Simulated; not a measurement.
# C3H11B2NS: results and run times by method

C3H11B2NS (SMILES CBNB(C)SC) has 18 atoms, and is taken here as neutral and with spin multiplicity 1. A run at the CCSD(T)/def2-SVP level (157 basis functions) finished in 48 s, on 4 threads of an Arm Neoverse V1. Every run below took under a minute.

Neighbour distances include: C–S 1.82 Å, B–S 1.81 Å, B–N 1.42 to 1.44 Å, B–C 1.57 Å. Single points, run with an electronic-structure code. Each one ran with 4 threads of an Arm Neoverse V1.
- MP2 (def2-TZVPP, 382 functions; 11 frozen orbitals): 12 s; energy −622.69726 hartree, correlation energy −1.11639 hartree
- CCSD(T) (def2-SVP, 157 functions; 11 frozen orbitals): 48 s; energy −622.21346 hartree, correlation energy −1.01469 hartree

No cost ratio is given, since the runs differ in settings.

Another geometry was used too. Neighbour distances include: C–S 1.83 Å, B–S 1.80 Å, B–N 1.41 to 1.42 Å, B–C 1.58 Å. Single point, run with an electronic-structure code. Settings: def2-SVP (157 functions); no search from other starts. r²SCAN-D4 took 2.4 s on 4 threads of an Arm Neoverse V1. Result: energy −623.24981 hartree.

The CCSD(T)/def2-SVP run was launched with `dft run input.yaml --threads 4 --pin off --max-ram 7830MiB --events-out events.jsonl --progress --plain --runs-dir runs`.

Times are wall-clock times, each measured once on a host shared with other jobs, which makes it rough. The program was a development build of December 2026, and later builds may differ in speed. Unless noted, its times include a search for a lower state from other starts. Results belong to these settings; their convergence is not shown here.
